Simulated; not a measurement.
# What HF and r²SCAN cost for CH2ClFGaTe

CH2ClFGaTe has 7 atoms, and is taken here with a charge of +1 and with spin multiplicity 1. A run at the r²SCAN-D4/def2-SVP level (114 basis functions) needed 3.9 s, on 2 threads of an Arm Neoverse V1. Every run below took under ten seconds.

Neighbour distances include: C–Te 2.01 Å, Ga–F 2.05 Å, C–Cl 1.64 Å, Te–H 1.66 Å. No bond of normal length joins CH2ClTe and GaF, which come within 2.49 Å. Single points, run with an electronic-structure code. Each one ran with 2 threads of an Arm Neoverse V1.

| Method | Basis | Energy (hartree) | Wall time | Notes |
| --- | --- | --- | --- | --- |
| r²SCAN-D4 | def2-SVP (114 functions) | −2791.45210 | 3.9 s | no search from other starts; core potential |
| HF | STO-3G (66 functions) | −9038.81027 | 8.7 s |  |

No ratio is drawn from the two times, since the runs differ in settings.

The r²SCAN-D4/def2-SVP run was launched with `dft run input.yaml --threads 2 --pin off --max-ram 4350MiB --events-out events.jsonl --progress --plain --runs-dir runs`.

Times are wall-clock times, each measured once on a shared host, where other jobs can slow it. The times of the program are those of a development build of December 2026. Unless noted, its times include a search for a lower state from other starts. The results hold for the settings shown, and need not be converged.
